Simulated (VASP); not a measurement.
# Co2ZnO4: results and run times by method

The system is a crystal of composition Co2ZnO4. A run at the r²SCAN level (14 atoms, 6×6×6 k mesh) finished in 12 min in VASP, with 1 MPI rank on an Intel Xeon.

Cell: 14 atoms, space group Fd-3m, edges of 5.776 Å, angles of 60°, 9.73 Å³ per atom. Single point with forces and stress, computed with VASP 6.6.1. Settings: plane waves to 660 eV with PAW (Co, O, Zn); a 6×6×6 k mesh; no spin polarisation. r²SCAN took 12 min with 1 MPI rank on an Intel Xeon. Result: gap 1.58 eV, pressure −7.6 GPa, largest force 0.161 eV/Å.

The time of r²SCAN includes a first step with PBE, which took 3.5 min.

Another cell: 14 atoms, space group Fd-3m, edges of 5.870 Å, angles of 60°, 10.21 Å³ per atom. Single point with forces, stress and populations, computed with VASP 6.6.1. Settings: plane waves to 520 eV with PAW (Co, O, Zn); a 5×5×5 k mesh; spin-polarised. PBE took 6.5 min with 1 MPI rank on an Intel Xeon Platinum 8259CL (Cascade Lake). Result: gap 0.66 eV, pressure −11.3 GPa, largest force 1.447 eV/Å.

The forces show that the atoms are well away from equilibrium.

Each step of the r²SCAN run was launched with `mpirun -np 1 vasp_std > vasp.out`.

Times are wall-clock times, each measured once on a host shared with other jobs, which makes it rough. Gaps are read on the k mesh, which can miss the band edges. Results belong to these settings; their convergence is not shown here.
